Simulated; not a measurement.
The cost of calculations on SnSi2H8O2

SnSi2H8O2 has 13 atoms, and is taken here as neutral and with spin multiplicity 1. A run at the r²SCAN-D4/def2-SVP level (130 basis functions) took 3.6 s, on 2 threads of an Arm Neoverse V2.

Neighbour distances include: Sn–O 2.48 Å, Si–O 1.52 to 1.64 Å, Sn–H 1.83 to 1.88 Å, Si–H 1.45 to 1.46 Å. No bond of normal length joins SiH2O and SnSiH6O, which come within 1.61 Å. Single points, run with an electronic-structure code. Each one ran with 2 threads of an Arm Neoverse V2.

Method     Basis                     Energy (hartree)  HOMO–LUMO gap (eV)  Wall time  Notes
r²SCAN-D4  def2-SVP (130 functions)  −948.19077        3.43                3.6 s      no search from other starts; core potential
HF         STO-3G (63 functions)     −6686.70935       –                   0.62 s

No cost ratio is given, since the runs differ in settings.

The r²SCAN-D4/def2-SVP run was launched with:
    dft run input.yaml --threads 2 --pin off --max-ram 6090MiB --events-out events.jsonl --progress --plain --runs-dir runs

Each time is the wall time of a single run on a shared host, where other jobs can slow it. The program was a development build of December 2026, and later builds may differ in speed. Unless noted, its times include a search for a lower state from other starts. Results belong to these settings; their convergence is not shown here.
